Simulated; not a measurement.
# How long does CCSDT(Q) take for GeSiP?

GeSiP has 3 atoms, and is taken here as neutral and with spin multiplicity 4, which need not be its ground state. A run at the CCSDT(Q)/cc-pVTZ level (111 basis functions) took 49 s, on one NVIDIA H100 GPU and 2 threads of an AMD EPYC 7R13 (Zen 3).

Neighbour distances: Ge–P 2.19 Å, Si–P 2.08 Å. Single points, run with an electronic-structure code. Settings: cc-pVTZ (111 functions).

| Method | Energy (hartree) | Correlation energy (hartree) | Dipole (D) | Wall time | Hardware | Notes |
| --- | --- | --- | --- | --- | --- | --- |
| PBE | −2707.15942 | – | – | 3.3 s | 1 × NVIDIA H100 + 2 threads, AMD EPYC 7R13 (Zen 3) | unrestricted |
| r²SCAN | −2707.70932 | – | 1.16 | 7.5 s | 1 × NVIDIA H100 + 2 threads, AMD EPYC 7R13 (Zen 3) | unrestricted; also forces |
| HF | −2704.98996 | – | – | 31 s | 1 thread, AMD EPYC 7R13 (Zen 3) | unrestricted |
| B3LYP | −2707.84562 | – | – | 4.0 s | 1 × NVIDIA H100 + 2 threads, AMD EPYC 7R13 (Zen 3) | unrestricted |
| BHLYP | −2707.73941 | – | – | 6.0 s | 1 × NVIDIA H100 + 2 threads, AMD EPYC 7R13 (Zen 3) | unrestricted |
| ωB97M-V | −2707.60832 | – | 1.21 | 3.8 s | 1 × NVIDIA H100 + 2 threads, AMD EPYC 7R13 (Zen 3) | unrestricted; also forces |
| B2PLYP | −2707.10984 | – | – | 2.9 s | 1 × NVIDIA H100 + 2 threads, AMD EPYC 7R13 (Zen 3) | 24 frozen orbitals; unrestricted |
| RPA@PBE | −2705.47892 | −0.55771 | – | 17 s | 1 × NVIDIA H100 + 2 threads, AMD EPYC 7R13 (Zen 3) | 24 frozen orbitals; unrestricted |
| BCCD(T) | −2705.32487 | −0.35300 | – | 77 s | 1 × NVIDIA H100 + 2 threads, AMD EPYC 7R13 (Zen 3) | 24 frozen orbitals; restricted open-shell |
| CCSDT(Q) | −2705.32981 | −0.33985 | – | 49 s | 1 × NVIDIA H100 + 2 threads, AMD EPYC 7R13 (Zen 3) | 24 frozen orbitals; unrestricted |

No ratio to PBE is drawn for the higher levels, because of different settings or searches for a lower state. ⟨S²⟩ of the unrestricted determinant reaches 4.12, against 3.75 for a pure spin state. The T1 diagnostic reaches 0.098, so coupled cluster is less dependable here than usual.

The CCSDT(Q) run was launched with `dft run in.yaml --threads 2 --pin off --events-out ev --progress --plain --max-ram 23808MiB --backend cuda --devices 0, --max-vram 18GiB`.

Each time is the wall time of a single run on a host shared with other jobs, which makes it rough. Other jobs may have used the GPU too. The program was a development build of December 2026, and later builds may differ in speed. Unless noted, its times include a search for a lower state from other starts. The results hold for the settings shown, and need not be converged.
